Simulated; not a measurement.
Ga2Te3 at 8 levels of theory: results, times and hardware

Ga2Te3 has 5 atoms, and is taken here with a charge of +1 and with spin multiplicity 2. A run at the RPA@PBE/def2-TZVP level (246 basis functions) took 17 s, on 4 threads of an Arm Neoverse V2, building on an earlier run.

Neighbour distances: Te–Te 2.74 Å, Ga–Te 2.42 to 2.81 Å. Single points, computed with an electronic-structure code. Settings: unrestricted; no search from other starts. Each one ran with 4 threads of an Arm Neoverse V2.

Method     Basis                      Energy (hartree)  Correlation energy (hartree)  Wall time  Notes
PBE-D4     def2-TZVP (246 functions)  −4653.12169       –                             7.5 s      core potential; started from an earlier run; also forces
r²SCAN-D4  def2-TZVP (246 functions)  −4653.99160       –                             14 s       core potential; started from an earlier run
HF         STO-3G (117 functions)     −23443.37373      –                             39 s
LC-ωPBE    def2-TZVP (246 functions)  −4653.24301       –                             23 s       core potential; started from an earlier run
PBE0-D4    def2-TZVP (246 functions)  −4653.23815       –                             13 s       core potential; started from an earlier run
B2PLYP     def2-TZVP (246 functions)  −4652.44240       –                             20 s       30 frozen orbitals; core potential; started from an earlier run
MP2        def2-TZVP (246 functions)  −4649.20286       −1.76549                      20 s       30 frozen orbitals; core potential; started from an earlier run
RPA@PBE    def2-TZVP (246 functions)  −4649.64412       −2.30145                      17 s       30 frozen orbitals; core potential; started from an earlier run

No ratio to PBE-D4/def2-TZVP is drawn for the higher levels, since the runs differ in settings. ⟨S²⟩ of the unrestricted determinant reaches 1.76, against 0.75 for a pure spin state.

The RPA@PBE/def2-TZVP run was launched with:
    dft run in.yaml --threads 4 --pin off --events-out ev --progress --plain --max-ram 4787MiB

Times are wall-clock times, each measured once on a host shared with other jobs, which makes it rough. The program was a development build of December 2026, and later builds may differ in speed. Results belong to these settings; their convergence is not shown here.
